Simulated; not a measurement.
# How long does CCSD(T) take for MgSiH2Cl?

MgSiH2Cl has 5 atoms, and is taken here as neutral and with spin multiplicity 2. A run at the CCSD(T)/def2-TZVPP level (144 basis functions) needed 86 s, on 2 threads of an Arm Neoverse V1. Every run below took under five minutes.

Neighbour distances: Mg–Cl 2.18 Å, Mg–Si 2.57 Å, Si–H 1.60 Å, Mg–H 1.93 Å. Single points, computed with an electronic-structure code. Settings: def2-TZVPP (144 functions); unrestricted. Each one ran with 2 threads of an Arm Neoverse V1.
- PBE-D4: 2.9 s; energy −950.55568 hartree
- r²SCAN-D4: 8.0 s; energy −950.93680 hartree
- B3LYP-D4: 4.4 s; energy −951.08193 hartree
- PBE0-D4: 4.7 s; energy −950.63979 hartree
- ωB97M-V: 17 s; energy −950.95373 hartree
- CCSD(T) (11 frozen orbitals): 86 s; energy −949.81839 hartree, correlation energy −0.55813 hartree

No ratio to PBE-D4 is drawn for the higher levels, because of different settings or searches for a lower state.

The CCSD(T) run was launched with `dft run in.yaml --threads 2 --pin off --events-out ev --progress --plain --max-ram 4352MiB`.

Each time is the wall time of a single run on a host shared with other jobs, which makes it rough. The times of the program are those of a development build of December 2026. Unless noted, its times include a search for a lower state from other starts. Results belong to these settings; their convergence is not shown here.
